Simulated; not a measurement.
Timings for GaSiNHF: PBE0 and CCSD(T)

GaSiNHF has 5 atoms, and is taken here as neutral and with spin multiplicity 1. A run at the CCSD(T)/def2-TZVP level (153 basis functions) needed 66 s, on 1 thread of an Arm Neoverse V1. Every run below took under five minutes.

Neighbour distances: Ga–N 1.97 Å, Si–F 1.69 Å, Si–N 1.71 Å, N–H 1.02 Å. Single points, computed with an electronic-structure code. Each one ran with 1 thread of an Arm Neoverse V1.

Method   Basis                       Energy (hartree)  Correlation energy (hartree)  HOMO–LUMO gap (eV)  Dipole (D)  Wall time  Notes
PBE0     def2-TZVPD (183 functions)  −2369.17357       –                             4.79                2.30        11 s       also forces
CCSD(T)  def2-TZVP (153 functions)   −2367.61447       −0.79550                      –                   –           66 s       16 frozen orbitals

No cost ratio is given, since the runs differ in settings.

The CCSD(T)/def2-TZVP run was launched with:
    dft run input.yaml --threads 1 --pin off --max-ram 2610MiB --events-out events.jsonl --progress --plain --runs-dir runs

Each time is the wall time of a single run on a shared host, where other jobs can slow it. The program was a development build of December 2026, and later builds may differ in speed. Unless noted, its times include a search for a lower state from other starts. Results belong to these settings; their convergence is not shown here.
